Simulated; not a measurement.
# The cost of calculations on C4H5N

C4H5N (SMILES N#CC1CC1) has 10 atoms, and is taken here as neutral and with spin multiplicity 3, which need not be its ground state. A run at the B3LYP-D4/def2-TZVP level (185 basis functions) finished in 12 s, on 4 threads of an Arm Neoverse V2.

Neighbour distances: C–N 1.15 Å, C–C 1.43 to 1.51 Å, C–H 1.08 Å. Single point with forces, computed with an electronic-structure code. Settings: def2-SVP (95 functions); unrestricted. B3LYP5 took 25 s on 2 threads of an AMD EPYC 7R13 (Zen 3). Result: energy −209.61281 hartree, dipole 3.65 D.

A busy host probably lengthened the run of B3LYP5.

Another geometry was used too. Neighbour distances: C–N 1.15 Å, C–C 1.43 to 1.52 Å, C–H 1.08 Å. Single point with forces, run with an electronic-structure code. Settings: def2-TZVP (185 functions); unrestricted. B3LYP-D4 took 12 s on 4 threads of an Arm Neoverse V2. Result: energy −209.99785 hartree, dipole 3.92 D.

The B3LYP-D4/def2-TZVP run was launched with `dft run input.yaml --threads 4 --pin off --max-ram 11264MiB --backend cpu --events-out ev --progress --plain --runs-dir out`.

Times are wall-clock times, each measured once on a host shared with other jobs, which makes it rough. The times of the program are those of a development build of December 2026. Unless noted, its times include a search for a lower state from other starts. The results hold for the settings shown, and need not be converged.
